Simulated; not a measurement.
# CBLiO at 2 levels of theory: results, times and hardware

CBLiO (SMILES [Li-]1[C]2=B[O+]12) has 4 atoms, and is taken here as neutral and with spin multiplicity 1. A run at the r²SCAN-D4/def2-SVP level (51 basis functions) needed 1.7 s, on 1 thread of an Arm Neoverse V2. Every run below took under ten seconds.

Neighbour distances include: C–O 1.35 Å, B–O 1.39 Å, B–C 1.52 Å, Li–O 1.79 Å. Single points, computed with an electronic-structure code. Hardware for each run: 1 thread of an Arm Neoverse V2.

| Method | Basis | Energy (hartree) | Wall time | Notes |
| --- | --- | --- | --- | --- |
| r²SCAN-D4 | def2-SVP (51 functions) | −145.33080 | 1.7 s | no search from other starts |
| HF | STO-3G (20 functions) | −142.77532 | 0.08 s |  |

No cost ratio is given, since the runs differ in settings.

The r²SCAN-D4/def2-SVP run was launched with `dft run input.yaml --threads 1 --pin off --max-ram 2610MiB --events-out events.jsonl --progress --plain --runs-dir runs`.

Each time is the wall time of a single run on a shared host, where other jobs can slow it. The program was a development build of December 2026, and later builds may differ in speed. Unless noted, its times include a search for a lower state from other starts. The results hold for the settings shown, and need not be converged.
